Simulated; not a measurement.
# How long does PBE0 take for BNH3F2?

BNH3F2 has 7 atoms, and is taken here as neutral and with spin multiplicity 2. A geometry optimisation at the PBE0-D4/def2-SVP level (71 basis functions) took 25 s, on 2 threads of an Intel Xeon Platinum 8259CL (Cascade Lake). Every run below took under a minute.

Neighbour distances at the start: B–F 1.32 Å, B–N 1.38 Å, F–H 0.93 Å, N–H 1.01 Å. No bond of normal length joins BNH2F and HF, which come within 2.14 Å. Geometry optimisation, computed with an electronic-structure code. Settings: def2-SVP (71 functions); unrestricted. PBE0-D4 took 25 s on 2 threads of an Intel Xeon Platinum 8259CL (Cascade Lake). Result: energy −280.61611 hartree, dipole 2.10 D.

Neighbour distances at the start: B–F 1.34 Å, B–N 1.39 Å, F–H 0.92 Å, N–H 0.99 to 1.00 Å. No bond of normal length joins BNH2F and HF, which come within 2.08 Å. Geometry optimisation, run with an electronic-structure code. Settings: 6-31G* (66 functions); unrestricted. HF took 20 s on 1 thread of an Arm Neoverse V2. Result: energy −279.78819 hartree, dipole 1.88 D.

The PBE0-D4/def2-SVP run was launched with `dft run input.yaml --threads 2 --pin off --max-ram 3072MiB --backend cpu --events-out ev --progress --plain --runs-dir out`.

Times are wall-clock times, each measured once on a shared host, where other jobs can slow it. The program was a development build of December 2026, and later builds may differ in speed. Unless noted, its times include a search for a lower state from other starts. Results belong to these settings; their convergence is not shown here.
